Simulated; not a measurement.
Timings for CH2Hf: PBE, CCSDT(Q) and more

CH2Hf has 4 atoms, and is taken here with a charge of +1 and with spin multiplicity 2. A run at the CCSDT(Q)/def2-TZVPP level (115 basis functions) needed 71 s, on one NVIDIA H100 GPU and 2 threads of an AMD EPYC 7R13 (Zen 3). Every run below took under five minutes.

Neighbour distances: Hf–C 2.10 Å, C–H 1.09 Å. Single points, computed with an electronic-structure code. Settings: core potential.

Method          Basis                       Energy (hartree)  Correlation energy (hartree)  Wall time  Hardware                                            Notes
PBE             def2-TZVPP (115 functions)  −86.89487         –                             25 s       1 × NVIDIA H100 + 2 threads, AMD EPYC 7R13 (Zen 3)  unrestricted
r²SCAN          def2-TZVPP (115 functions)  −86.92123         –                             31 s       1 × NVIDIA H100 + 2 threads, AMD EPYC 7R13 (Zen 3)  unrestricted
HF              def2-TZVPP (115 functions)  −86.18245         –                             22 s       1 thread, AMD EPYC 7R13 (Zen 3)                     unrestricted
B3LYP           def2-TZVPP (115 functions)  −86.94865         –                             14 s       1 × NVIDIA H100 + 2 threads, AMD EPYC 7R13 (Zen 3)  unrestricted
PBE0            def2-TZVPP (115 functions)  −86.86088         –                             11 s       1 × NVIDIA H100 + 2 threads, AMD EPYC 7R13 (Zen 3)  unrestricted
ωB97M-V         def2-TZVPP (115 functions)  −86.81655         –                             18 s       1 × NVIDIA H100 + 2 threads, AMD EPYC 7R13 (Zen 3)  unrestricted
B2PLYP          def2-TZVPP (115 functions)  −86.71505         –                             21 s       1 × NVIDIA H100 + 2 threads, AMD EPYC 7R13 (Zen 3)  5 frozen orbitals; unrestricted
RPA@PBE         def2-TZVPP (115 functions)  −86.55723         −0.43775                      7.0 s      1 × NVIDIA H100 + 2 threads, AMD EPYC 7R13 (Zen 3)  5 frozen orbitals; unrestricted
SC-NEVPT2(9,9)  def2-SVP (56 functions)     −86.29433         –                             94 s       1 thread, Intel Xeon at 2.5 GHz                     frozen core; restricted open-shell
CCSD(T)         def2-TZVPP (115 functions)  −86.41649         −0.27122                      26 s       1 × NVIDIA H100 + 2 threads, AMD EPYC 7R13 (Zen 3)  5 frozen orbitals; restricted open-shell
CCSDT(Q)        def2-TZVPP (115 functions)  −86.41852         −0.27324                      71 s       1 × NVIDIA H100 + 2 threads, AMD EPYC 7R13 (Zen 3)  5 frozen orbitals; restricted open-shell

No ratio to PBE/def2-TZVPP is drawn for the higher levels, because of different hardware or settings or searches for a lower state. ⟨S²⟩ of the unrestricted determinant reaches 1.77, against 0.75 for a pure spin state. CCSDT(Q)/def2-TZVPP lies 2.03 millihartree below CCSD(T)/def2-TZVPP. A busy host probably lengthened several of these runs.

The CCSDT(Q)/def2-TZVPP run was launched with:
    dft run in.yaml --threads 2 --pin off --events-out ev --progress --plain --max-ram 24576MiB --backend cuda --devices 0, --max-vram 18GiB

Each time is the wall time of a single run on a shared host, where other jobs can slow it. Other jobs may have used the GPU too. The program was a development build of December 2026, and later builds may differ in speed. Unless noted, its times include a search for a lower state from other starts. Results belong to these settings; their convergence is not shown here.
